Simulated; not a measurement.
# The cost of calculations on C2H5AlCaO

C2H5AlCaO (SMILES C[CH2][Al][O][Ca]) has 10 atoms, and is taken here as neutral and with spin multiplicity 3, which need not be its ground state. A run at the CCSD(T)/def2-SVP level (109 basis functions) took 42 s, on 2 threads of an Arm Neoverse V2. Every run below took under a minute.

Neighbour distances include: Ca–O 2.01 Å, Al–O 1.71 Å, Al–C 2.00 Å, C–C 1.53 Å. Single points, computed with an electronic-structure code. Settings: unrestricted. Each run used 2 threads of an Arm Neoverse V2.

| Method | Basis | Energy (hartree) | Correlation energy (hartree) | Wall time | Notes |
| --- | --- | --- | --- | --- | --- |
| MP2 | def2-TZVPP (241 functions) | −1073.17292 | −0.84479 | 13 s | 13 frozen orbitals |
| CCSD(T) | def2-SVP (109 functions) | −1072.67861 | −0.69827 | 42 s | 13 frozen orbitals |

No ratio is drawn from the two times, since the runs differ in settings.

The CCSD(T)/def2-SVP run was launched with `dft run input.yaml --threads 2 --pin off --max-ram 4350MiB --events-out events.jsonl --progress --plain --runs-dir runs`.

Times are wall-clock times, each measured once on a host shared with other jobs, which makes it rough. The times of the program are those of a development build of December 2026. Unless noted, its times include a search for a lower state from other starts. Results belong to these settings; their convergence is not shown here.
